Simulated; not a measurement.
# C2H6Cl2O2Si: results and run times by method

C2H6Cl2O2Si has 13 atoms, and is taken here as neutral and with spin multiplicity 3, which need not be its ground state. A run at the PBE0-D4/def2-TZVP level (271 basis functions) needed 69 s, on 4 threads of an Intel Xeon at 2.5 GHz.

Neighbour distances: Si–Cl 2.06 Å, Si–O 1.63 Å, C–O 1.42 Å, C–H 1.10 Å. Single points, run with an electronic-structure code. Settings: def2-TZVP (271 functions); unrestricted; no search from other starts. Hardware for each run: 4 threads of an Intel Xeon at 2.5 GHz.

| Method | Energy (hartree) | Wall time | Notes |
| --- | --- | --- | --- |
| PBE-D4 | −1439.45690 | 12 s | started from an earlier run |
| r²SCAN-D4 | −1440.01989 | 25 s | started from an earlier run |
| PBE0-D4 | −1439.53898 | 69 s |  |

No ratio to PBE-D4 is drawn for r²SCAN-D4 or PBE0-D4, because of different settings or a start from an earlier run.

The PBE0-D4 run was launched with `dft run in.yaml --threads 4 --pin off --events-out ev --progress --plain --max-ram 4787MiB`.

Times are wall-clock times, each measured once on a host shared with other jobs, which makes it rough. The times of the program are those of a development build of December 2026. Results belong to these settings; their convergence is not shown here.
